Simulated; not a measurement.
# How long does r²SCAN take for C2H6BF?

C2H6BF (SMILES BCCF) has 10 atoms, and is taken here as neutral and with spin multiplicity 1. A run at the r²SCAN-D4/def2-SVP level (86 basis functions) took 1.1 s, on 2 threads of an Arm Neoverse V2. Every run below took under ten seconds.

Neighbour distances include: C–F 1.38 Å, C–C 1.52 Å, B–C 1.57 Å, C–H 1.09 to 1.10 Å. Single points, run with an electronic-structure code. Each one ran with 2 threads of an Arm Neoverse V2.
- r²SCAN-D4 (def2-SVP, 86 functions; no search from other starts): 1.1 s; energy −204.20712 hartree
- HF (STO-3G, 26 functions): 0.08 s; energy −200.69141 hartree

No ratio is drawn from the two times, since the runs differ in settings.

The r²SCAN-D4/def2-SVP run was launched with `dft run input.yaml --threads 2 --pin off --max-ram 4350MiB --events-out events.jsonl --progress --plain --runs-dir runs`.

Each time is the wall time of a single run on a host shared with other jobs, which makes it rough. The program was a development build of December 2026, and later builds may differ in speed. Unless noted, its times include a search for a lower state from other starts. Results belong to these settings; their convergence is not shown here.
